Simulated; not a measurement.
# Li2Sc3 at 2 levels of theory: results, times and hardware

The system is a crystal of composition Li2Sc3. A run at the r²SCAN level (10 atoms, 12×12×2 k mesh) took 73 s, on 1 thread of an Intel Xeon Platinum 8488C (Sapphire Rapids). Every run below took under five minutes.

Cell: 10 atoms, space group P-6m2, edges of 3.258, 3.258 and 25.540 Å, angles of 90°, 90° and 120°, 23.48 Å³ per atom. Single points with forces and stress, computed with an electronic-structure code. Settings: no spin polarisation. Hardware for each run: 1 thread of an Intel Xeon Platinum 8488C (Sapphire Rapids).

| Method | Basis | k mesh | Gap (eV) | Pressure (GPa) | Largest force (eV/Å) | Wall time |
| --- | --- | --- | --- | --- | --- | --- |
| PBE | PAW, 420 eV | 6×6×1 | none | 0.1 | 0.018 | 6.3 s |
| r²SCAN | PAW, 500 eV | 12×12×2 | none | 0.6 | 0.023 | 73 s |

No ratio is drawn from the two times, since the runs differ in settings.

The r²SCAN run was launched with `dft run input.yaml --threads 1 --pin off --max-ram 2560MiB --backend cpu --events-out ev --progress --plain --runs-dir out`.

Each time is the wall time of a single run on a shared host, where other jobs can slow it. The program was a development build of December 2026, and later builds may differ in speed. The results hold for the settings shown, and need not be converged.
